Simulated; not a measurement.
# AlGeSiH6: results and run times by method

AlGeSiH6 has 9 atoms, and is taken here with a charge of +1 and with spin multiplicity 1. A run at the r²SCAN-D4/def2-SVP level (98 basis functions) finished in 0.86 s, on 2 threads of an Intel Xeon 6975P-C (Granite Rapids). Every run below took under ten seconds.

Neighbour distances: Ge–Si 2.50 Å, Al–Ge 2.62 Å, Si–H 1.47 to 1.48 Å, Al–H 1.54 to 1.83 Å. Single points, computed with an electronic-structure code. Hardware for each run: 2 threads of an Intel Xeon 6975P-C (Granite Rapids).

| Method | Basis | Energy (hartree) | HOMO–LUMO gap (eV) | Wall time | Notes |
| --- | --- | --- | --- | --- | --- |
| r²SCAN-D4 | def2-SVP (98 functions) | −2611.70052 | 2.18 | 0.86 s | no search from other starts |
| HF | STO-3G (42 functions) | −2579.62288 | – | 0.14 s |  |

No cost ratio is given, since the runs differ in settings.

The r²SCAN-D4/def2-SVP run was launched with `dft run input.yaml --threads 2 --pin off --max-ram 4350MiB --events-out events.jsonl --progress --plain --runs-dir runs`.

Each time is the wall time of a single run on a shared host, where other jobs can slow it. The times of the program are those of a development build of December 2026. Unless noted, its times include a search for a lower state from other starts. Results belong to these settings; their convergence is not shown here.
